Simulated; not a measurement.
Mo3Os: results and run times by method

The system is a crystal of composition Mo3Os. A relaxation of cell and atoms at the r²SCAN level (8 atoms, 7×7×7 k mesh) finished in 57 s, on 2 threads of an Intel Xeon Platinum 8259CL (Cascade Lake). Every run below took under a minute.

Starting cell: 8 atoms, space group Pm-3n, edges of 4.968 Å, angles of 90°, 15.33 Å³ per atom. Relaxations of cell and atoms, run with an electronic-structure code. Settings: no spin polarisation.

Method  Basis                         k mesh  Relaxed volume (Å³/atom)  Gap (eV)  Wall time  Hardware
PBE     PAW, 420 eV                   4×4×4   15.59                     none      23 s       1 thread, Intel Xeon Platinum 8375C (Ice Lake)
r²SCAN  PAW (an earlier set), 500 eV  7×7×7   15.35                     none      57 s       2 threads, Intel Xeon Platinum 8259CL (Cascade Lake)

No cost ratio is given, since the runs differ in hardware and settings.

The r²SCAN run was launched with:
    dft run input.yaml --threads 2 --pin off --max-ram 5632MiB --backend cpu --events-out ev --progress --plain --runs-dir out

Times are wall-clock times, each measured once on a host shared with other jobs, which makes it rough. The times of the program are those of a development build of December 2026. Results belong to these settings; their convergence is not shown here.
